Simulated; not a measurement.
The cost of calculations on Hf7GaO15

The system is a supercell of composition Hf7GaO15. A run at the HSE06 level (23 atoms, 1×1×1 shifted k mesh) took 9.4 s, on one NVIDIA H100 GPU and 2 threads of an AMD EPYC 7R13 (Zen 3). Every run below took under a minute.

Cell: 23 atoms, edges of 7.192, 7.352 and 7.330 Å, angles of 58.7°, 60.8° and 60.5°, 11.91 Å³ per atom. Single points with forces, run with an electronic-structure code. Settings: spin-polarised; total moment held. Hardware for each run: one NVIDIA H100 GPU and 2 threads of an AMD EPYC 7R13 (Zen 3).

Method  Basis                         k mesh         Gap (eV)  Largest force (eV/Å)  Net moment (μB)  Wall time
PBE     PAW (an earlier set), 420 eV  2×2×2 shifted  0.80      0.465                 1.00             12 s
r²SCAN  PAW (an earlier set), 500 eV  1×1×1 shifted  1.30      0.180                 1.00             12 s
HSE06   PAW (an earlier set), 420 eV  1×1×1 shifted  1.92      0.232                 1.00             9.4 s

No ratio to PBE is drawn for r²SCAN or HSE06, since the runs differ in settings. At one k point in this cell, the results of HSE06 may be off.

Times are wall-clock times, each measured once on a host shared with other jobs, which makes it rough. Other jobs may have used the GPU too. The times of the program are those of a development build of December 2026. With spin, its times can include a search for a lower state. Gaps lie between the cell's highest filled and lowest empty level on the k mesh. The 1×1×1 mesh is coarse, and a denser one would cost more. The results hold for the settings shown, and need not be converged.
